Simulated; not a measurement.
# Lu2AuCu at 2 levels of theory: results, times and hardware

The system is a crystal of composition Lu2AuCu. A relaxation of cell and atoms at the r²SCAN level (4 atoms, 12×12×12 k mesh) finished in 4.8 min, on 1 thread of an Arm Neoverse V1.

Starting cell: 4 atoms, space group Fm-3m, edges of 4.920 Å, angles of 60°, 21.06 Å³ per atom. Relaxations of cell and atoms, run with an electronic-structure code. Settings: a 12×12×12 k mesh; no spin polarisation.

| Method | Basis | Relaxed volume (Å³/atom) | Gap (eV) | Wall time | Hardware |
| --- | --- | --- | --- | --- | --- |
| PBE | PAW, 420 eV | 20.94 | none | 1.8 min | 1 thread, Arm Neoverse V2 |
| r²SCAN | PAW, 500 eV | 20.39 | none | 4.8 min | 1 thread, Arm Neoverse V1 |

No cost ratio is given, since the runs differ in hardware and settings.

The r²SCAN run was launched with `dft run input.yaml --threads 1 --pin off --max-ram 2560MiB --backend cpu --events-out ev --progress --plain --runs-dir out`.

Each time is the wall time of a single run on a shared host, where other jobs can slow it. The program was a development build of December 2026, and later builds may differ in speed. The results hold for the settings shown, and need not be converged.
